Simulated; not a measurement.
Timings for TiH4Se4: BLYP, CCSD(T) and more

TiH4Se4 (SMILES [SeH][Ti]([SeH])([SeH])[SeH]) has 9 atoms, and is taken here as neutral and with spin multiplicity 1. A run at the CCSD(T)/def2-TZVPP level (312 basis functions) took 35 s, on one NVIDIA H100 GPU and 2 threads of an AMD EPYC 7R13 (Zen 3).

Neighbour distances: Ti–Se 2.40 to 2.41 Å, Se–H 1.47 to 1.48 Å. Single points, computed with an electronic-structure code. Each one ran with one NVIDIA H100 GPU and 2 threads of an AMD EPYC 7R13 (Zen 3).

Method     Basis                       Energy (hartree)  Correlation energy (hartree)  HOMO–LUMO gap (eV)  Dipole (D)  Wall time  Notes
BLYP-D4    def2-TZVPP (312 functions)  −10458.46390      –                             2.32                –           3.3 s
revPBE-D4  def2-TZVPP (312 functions)  −10457.40298      –                             2.37                –           3.9 s
B97M-V     def2-TZVPP (312 functions)  −10456.29258      –                             2.72                –           6.0 s
r²SCAN-D4  def2-TZVPP (312 functions)  −10458.19949      –                             2.68                0.91        4.4 s      also forces
HSE06-D4   def2-TZVPP (312 functions)  −10456.92560      –                             3.55                –           12 s
LC-ωPBE    def2-TZVPP (312 functions)  −10456.72384      –                             8.85                –           9.0 s
PBE0-D4    def2-TZVPP (312 functions)  −10456.92174      –                             4.32                –           12 s
B2PLYP     def2-TZVPP (312 functions)  −10456.58473      –                             –                   –           11 s       41 frozen orbitals
MP2        def2-QZVPP (569 functions)  −10453.26773      −2.82927                      –                   –           14 s       41 frozen orbitals
RPA@PBE    def2-TZVPP (312 functions)  −10452.47198      −2.37676                      –                   –           9.5 s      41 frozen orbitals
CCSD(T)    def2-TZVPP (312 functions)  −10451.89112      −1.65659                      –                   –           35 s       41 frozen orbitals

No ratio to BLYP-D4/def2-TZVPP is drawn for the higher levels, because of different settings or a GPU on a shared host.

The CCSD(T)/def2-TZVPP run was launched with:
    dft run in.yaml --threads 2 --pin off --events-out ev --progress --plain --max-ram 32768MiB --backend cuda --devices 0, --max-vram 18GiB

Each time is the wall time of a single run on a shared host, where other jobs can slow it. Other jobs may have used the GPU too. The program was a development build of December 2026, and later builds may differ in speed. Unless noted, its times include a search for a lower state from other starts. The results hold for the settings shown, and need not be converged.
